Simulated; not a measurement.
# Timings for CH6BNOSi: PBE, CCSD(T) and more

CH6BNOSi (SMILES B[SiH2]C(=N)O) has 11 atoms, and is taken here as neutral and with spin multiplicity 1. A run at the CCSD(T)/def2-TZVPP level (250 basis functions) needed 2.2 min, on 4 threads of an Arm Neoverse V1.

Neighbour distances include: Si–C 1.90 Å, B–Si 2.01 Å, C–O 1.36 Å, C–N 1.26 Å. Single points, run with an electronic-structure code. Each one ran with 4 threads of an Arm Neoverse V1.

| Method | Basis | Energy (hartree) | Correlation energy (hartree) | HOMO–LUMO gap (eV) | Dipole (D) | Wall time | Notes |
| --- | --- | --- | --- | --- | --- | --- | --- |
| PBE-D4 | def2-TZVPP (250 functions) | −485.68060 | – | 2.90 | 1.81 | 2.5 s | also forces |
| r²SCAN-D4 | def2-TZVPP (250 functions) | −485.92970 | – | 3.56 | 1.84 | 4.5 s | also forces |
| PBE0-D4 | def2-TZVPP (250 functions) | −485.71853 | – | 5.39 | – | 2.6 s |  |
| ωB97M-V | def2-TZVPP (250 functions) | −485.96499 | – | 9.66 | 1.82 | 11 s | also forces |
| ωB97X-V | def2-TZVPP (250 functions) | −485.95988 | – | 10.04 | – | 7.5 s |  |
| B2PLYP | def2-TZVPP (250 functions) | −485.79017 | – | – | – | 5.0 s | 9 frozen orbitals |
| MP2 | def2-QZVPP (478 functions) | −485.22446 | −0.87620 | – | – | 21 s | 9 frozen orbitals |
| CCSD(T) | def2-TZVPP (250 functions) | −485.22712 | −0.89672 | – | – | 2.2 min | 9 frozen orbitals |

At the same numerical settings on the same kind of machine, r²SCAN-D4/def2-TZVPP took about 1.8 times as long as PBE-D4/def2-TZVPP, and ωB97M-V/def2-TZVPP about 4.3 times. No ratio to PBE-D4/def2-TZVPP is drawn for the other higher levels, since the runs differ in settings.

The CCSD(T)/def2-TZVPP run was launched with `dft run in.yaml --threads 4 --pin off --events-out ev --progress --plain --max-ram 10444MiB`.

Each time is the wall time of a single run on a host shared with other jobs, which makes it rough. The program was a development build of December 2026, and later builds may differ in speed. Unless noted, its times include a search for a lower state from other starts. Results belong to these settings; their convergence is not shown here.
